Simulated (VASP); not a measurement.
# Timings for HoAl3: LDA, r²SCAN and more

The system is a crystal of composition HoAl3. A run at the r²SCAN level (4 atoms, 6×6×6 k mesh) took 13 min in VASP, with 1 MPI rank on an AMD EPYC (Zen 5).

Cell: 4 atoms, space group Pm-3m, edges of 4.215 Å, angles of 90°, 18.72 Å³ per atom. Single points with populations, computed with VASP 6.6.1. Settings: a 6×6×6 k mesh; spin-polarised.

| Method | Basis | Gap (eV) | Pressure (GPa) | Net moment (μB) | Wall time | Hardware | Notes |
| --- | --- | --- | --- | --- | --- | --- | --- |
| LDA | PAW (Al, Ho), 600 eV | none | −3.2 | 3.55 | 3.5 min | 1 MPI rank, AMD EPYC (Zen 5) |  |
| PBEsol | PAW (Al, Ho), 600 eV | none | −1.2 | 3.65 | 3.5 min | 1 MPI rank, Intel Xeon | also fields on a grid |
| r²SCAN | PAW (Al, Ho), 800 eV | none | −0.7 | 3.81 | 13 min | 1 MPI rank, AMD EPYC (Zen 5) | also fields on a grid |

No ratio to LDA is drawn for r²SCAN, since the runs differ in settings. The time of r²SCAN includes a first step with PBE, which took 4.7 min.

Each step of the r²SCAN run was launched with `mpirun -np 1 vasp_std > vasp.out`.

Times are wall-clock times, each measured once on a host shared with other jobs, which makes it rough. Some runs may not have reached the lowest state. The results hold for the settings shown, and need not be converged.
